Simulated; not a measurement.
# What r²SCAN and PBE0 cost for C2HBeLi

C2HBeLi (SMILES [Li][C]#[C][BeH]) has 5 atoms, and is taken here as neutral and with spin multiplicity 3, which need not be its ground state. A run at the PBE0/def2-TZVPD level (122 basis functions) needed 28 s, on 1 thread of an Arm Neoverse V2. Every run below took under a minute.

Neighbour distances: C–C 1.25 Å, Be–C 1.62 Å, Li–C 1.92 Å, Be–H 1.34 Å. Single point, run with an electronic-structure code. Settings: def2-TZVPD (122 functions); unrestricted. PBE0 took 28 s on 1 thread of an Arm Neoverse V2. Result: energy −98.75619 hartree.

Another geometry was used too. Neighbour distances: C–C 1.23 Å, Be–C 1.66 Å, Li–C 1.85 Å, Be–H 1.29 Å. Single point, run with an electronic-structure code. Settings: def2-SVP (51 functions); unrestricted; no search from other starts. r²SCAN-D4 took 16 s on 1 thread of an Arm Neoverse V2. Result: energy −98.72342 hartree.

The PBE0/def2-TZVPD run was launched with `dft run input.yaml --threads 1 --pin off --max-ram 2610MiB --events-out events.jsonl --progress --plain --runs-dir runs`.

Each time is the wall time of a single run on a host shared with other jobs, which makes it rough. The program was a development build of December 2026, and later builds may differ in speed. Unless noted, its times include a search for a lower state from other starts. The results hold for the settings shown, and need not be converged.
